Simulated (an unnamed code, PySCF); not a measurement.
# Timings for C5H4O4: r²SCAN and more

C5H4O4 (SMILES O=COC1=CCC(=O)O1) has 13 atoms, and is taken here as neutral and with spin multiplicity 1.

Neighbour distances: C–O 1.19 to 1.37 Å, C–C 1.33 to 1.52 Å, C–H 1.07 to 1.10 Å. Single points, computed with the unnamed code. Each one ran with 4 threads of an Arm Neoverse V1.
- r²SCAN-D4 (def2-SVP, 146 functions; no search from other starts): 2.6 s; energy −493.19518 hartree
- HF (STO-3G, 49 functions): 0.24 s; energy −484.68330 hartree

No cost ratio is given, since the runs differ in settings.

Neighbour distances: C–O 1.19 to 1.37 Å, C–C 1.33 to 1.52 Å, C–H 1.07 to 1.10 Å. NMR calculation, computed with PySCF 2.14.0 (with in-house routines). Settings: pcSseg-1 (173 functions); density fitting; ωB97X. Result: mean C shielding 63.5 ppm, mean H shielding 26.66 ppm, HOMO–LUMO gap 10.84 eV.

The r²SCAN-D4/def2-SVP run was launched with `dft run input.yaml --threads 4 --pin off --max-ram 7830MiB --events-out events.jsonl --progress --plain --runs-dir runs`.

Times are wall-clock times, each measured once on a host shared with other jobs, which makes it rough. The unnamed code was a development build of December 2026, and later builds may differ in speed. Unless noted, its times include a search for a lower state from other starts. Results belong to these settings; their convergence is not shown here.
